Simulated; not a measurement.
# What PBE and r²SCAN cost for Re3Hg

The system is a crystal of composition Re3Hg. A run at the r²SCAN level (4 atoms, 12×12×6 k mesh) needed 14 s, on 1 thread of an Intel Xeon 6975P-C (Granite Rapids). Every run below took under a minute.

Starting cell: 4 atoms, space group P4/mmm, edges of 2.835, 2.835 and 8.125 Å, angles of 90°, 16.33 Å³ per atom. Relaxation of cell and atoms, computed with an electronic-structure code. Settings: plane waves to 420 eV with PAW; a 12×12×6 k mesh; no spin polarisation. PBE took 40 s on 1 thread of an Intel Xeon 6975P-C (Granite Rapids). Result: relaxed volume 16.26 Å³/atom, no gap.

Another cell: 4 atoms, space group P4/mmm, edges of 2.828, 2.828 and 8.130 Å, angles of 90°, 16.26 Å³ per atom. Single point with forces and stress, run with an electronic-structure code. Settings: plane waves to 500 eV with PAW; a 12×12×6 k mesh; no spin polarisation. r²SCAN took 14 s on 1 thread of an Intel Xeon 6975P-C (Granite Rapids). Result: no gap, pressure −5.4 GPa, largest force 0.196 eV/Å.

The r²SCAN run was launched with `dft run input.yaml --threads 1 --pin off --max-ram 2560MiB --backend cpu --events-out ev --progress --plain --runs-dir out`.

Times are wall-clock times, each measured once on a shared host, where other jobs can slow it. The program was a development build of December 2026, and later builds may differ in speed. Results belong to these settings; their convergence is not shown here.
